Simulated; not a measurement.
What PBE and CCSD(T) cost for BSiH3F

BSiH3F has 6 atoms, and is taken here as neutral and with spin multiplicity 2. A run at the CCSD(T)/def2-TZVPP level (146 basis functions) took 63 s, on 2 threads of an Arm Neoverse V1. Every run below took under five minutes.

Neighbour distances: B–Si 1.93 Å, F–H 0.93 Å, B–H 1.20 Å. No bond of normal length joins BSiH2 and HF, which come within 2.37 Å. Single points, run with an electronic-structure code. Settings: def2-TZVPP (146 functions); unrestricted. Hardware for each run: 2 threads of an Arm Neoverse V1.

Method     Energy (hartree)  Correlation energy (hartree)  Wall time  Notes
PBE-D4     −415.65058        –                             3.6 s
r²SCAN-D4  −415.84638        –                             9.0 s
B3LYP-D4   −415.97309        –                             4.2 s
PBE0-D4    −415.68218        –                             4.1 s
ωB97M-V    −415.87050        –                             14 s
CCSD(T)    −415.26733        −0.50654                      63 s       7 frozen orbitals

No ratio to PBE-D4 is drawn for the higher levels, because of different settings or searches for a lower state.

The CCSD(T) run was launched with:
    dft run in.yaml --threads 2 --pin off --events-out ev --progress --plain --max-ram 4352MiB

Times are wall-clock times, each measured once on a shared host, where other jobs can slow it. The program was a development build of December 2026, and later builds may differ in speed. Unless noted, its times include a search for a lower state from other starts. Results belong to these settings; their convergence is not shown here.
